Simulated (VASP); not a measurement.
How long does HSE06 take for PaCu?

The system is a crystal of composition PaCu. A run at the HSE06 level (2 atoms, 6×6×6 k mesh) took 46 min in VASP, with 4 MPI ranks on an Intel Xeon Platinum 8488C (Sapphire Rapids).

Cell: 2 atoms, space group Pm-3m, edges of 3.545 Å, angles of 90°, 22.27 Å³ per atom. Single points with populations, computed with VASP 6.6.1. Settings: a 6×6×6 k mesh; spin-polarised.

Method  Basis                 Gap (eV)  Pressure (GPa)  Net moment (μB)  Wall time  Hardware                                                  Notes
PBE+U   PAW (Cu, Pa), 600 eV  none      −8.5            0.40             58 s       1 MPI rank, Intel Xeon                                    U = 3 eV on Pa
HSE06   PAW (Cu, Pa), 520 eV  none      −11.2           0.05             46 min     4 MPI ranks, Intel Xeon Platinum 8488C (Sapphire Rapids)

No cost ratio is given, since the runs differ in hardware and settings. The time of HSE06 includes a first step with PBE, which took 29 s.

Each step of the HSE06 run was launched with:
    mpirun -np 4 vasp_std > vasp.out

Each time is the wall time of a single run on a host shared with other jobs, which makes it rough. Results belong to these settings; their convergence is not shown here.
